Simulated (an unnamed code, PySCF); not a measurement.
# C6H7N2P: results and run times by method

C6H7N2P (SMILES C#Cc1nn(CC)cp1) has 16 atoms, and is taken here as neutral and with spin multiplicity 1. An NMR calculation at the PBE0/pcSseg-1 level (195 basis functions) finished in PySCF.

Neighbour distances include: C–P 1.72 to 1.78 Å, N–N 1.31 Å, C–N 1.32 to 1.44 Å, C–C 1.20 to 1.53 Å. Single points, computed with the unnamed code. Each one ran with 4 threads of an Arm Neoverse V1.

| Method | Basis | Energy (hartree) | Wall time | Notes |
| --- | --- | --- | --- | --- |
| r²SCAN-D4 | def2-SVP (165 functions) | −683.03997 | 2.4 s | no search from other starts |
| HF | STO-3G (56 functions) | −672.79384 | 0.28 s |  |

No ratio is drawn from the two times, since the runs differ in settings.

Neighbour distances include: C–P 1.72 to 1.78 Å, N–N 1.31 Å, C–N 1.32 to 1.44 Å, C–C 1.20 to 1.53 Å. NMR calculation with field gradients and fields on a grid, run with PySCF 2.14.0 (with in-house routines). Settings: pcSseg-1 (195 functions); density fitting; PBE0. Result: mean C shielding 90.7 ppm, mean H shielding 28.15 ppm, HOMO–LUMO gap 5.90 eV.

The r²SCAN-D4/def2-SVP run was launched with `dft run input.yaml --threads 4 --pin off --max-ram 7830MiB --events-out events.jsonl --progress --plain --runs-dir runs`.

Times are wall-clock times, each measured once on a shared host, where other jobs can slow it. The unnamed code was a development build of December 2026, and later builds may differ in speed. Unless noted, its times include a search for a lower state from other starts. The results hold for the settings shown, and need not be converged.
